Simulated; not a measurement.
# How long does r²SCAN0 take for CH6GeO2?

CH6GeO2 (SMILES OC[O][GeH3]) has 10 atoms, and is taken here as neutral and with spin multiplicity 3, which need not be its ground state. A run at the r²SCAN0-D4/def2-TZVPD level (225 basis functions) finished in 48 s, on 4 threads of an AMD EPYC 7B13 (Zen 3). Every run below took under five minutes.

Neighbour distances include: Ge–O 1.78 Å, C–O 1.38 to 1.40 Å, Ge–H 1.53 to 1.54 Å, O–H 0.96 Å. Single point with forces, computed with an electronic-structure code. Settings: def2-TZVPD (225 functions); unrestricted. r²SCAN0-D4 took 48 s on 4 threads of an AMD EPYC 7B13 (Zen 3). Result: energy −2268.86265 hartree, dipole 3.24 D.

Another geometry was used too. Neighbour distances include: Ge–O 1.73 Å, C–O 1.27 to 1.42 Å, Ge–H 1.32 to 1.72 Å, O–H 1.02 Å. The geometry need not be a minimum. Single point, run with an electronic-structure code. Settings: aug-cc-pVTZ (335 functions); restricted open-shell. B97M-V took 62 s on 4 threads of an AMD EPYC 7B13 (Zen 3). Result: energy −2268.57210 hartree.

The r²SCAN0-D4/def2-TZVPD run was launched with `dft run in.yaml --threads 4 --pin off --events-out ev --progress --plain --max-ram 10444MiB`.

Times are wall-clock times, each measured once on a host shared with other jobs, which makes it rough. The times of the program are those of a development build of December 2026. Unless noted, its times include a search for a lower state from other starts. The results hold for the settings shown, and need not be converged.
